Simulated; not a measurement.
# CHInOSi: results and run times by method

CHInOSi has 5 atoms, and is taken here as neutral and with spin multiplicity 1. A run at the r²SCAN-D4/def2-SVP level (77 basis functions) needed 1.4 s, on 1 thread of an Intel Xeon 6975P-C (Granite Rapids). Every run below took under ten seconds.

Neighbour distances include: In–Si 2.87 Å, In–O 2.06 Å, Si–O 1.74 Å, Si–C 1.82 Å. Single points, computed with an electronic-structure code. Each one ran with 1 thread of an Intel Xeon 6975P-C (Granite Rapids).
- r²SCAN-D4 (def2-SVP, 77 functions; no search from other starts; core potential): 1.4 s; energy −593.25764 hartree, HOMO–LUMO gap 1.50 eV
- HF (STO-3G, 47 functions): 0.52 s; energy −6080.13192 hartree

No cost ratio is given, since the runs differ in settings.

The r²SCAN-D4/def2-SVP run was launched with `dft run input.yaml --threads 1 --pin off --max-ram 2610MiB --events-out events.jsonl --progress --plain --runs-dir runs`.

Times are wall-clock times, each measured once on a host shared with other jobs, which makes it rough. The times of the program are those of a development build of December 2026. Unless noted, its times include a search for a lower state from other starts. Results belong to these settings; their convergence is not shown here.
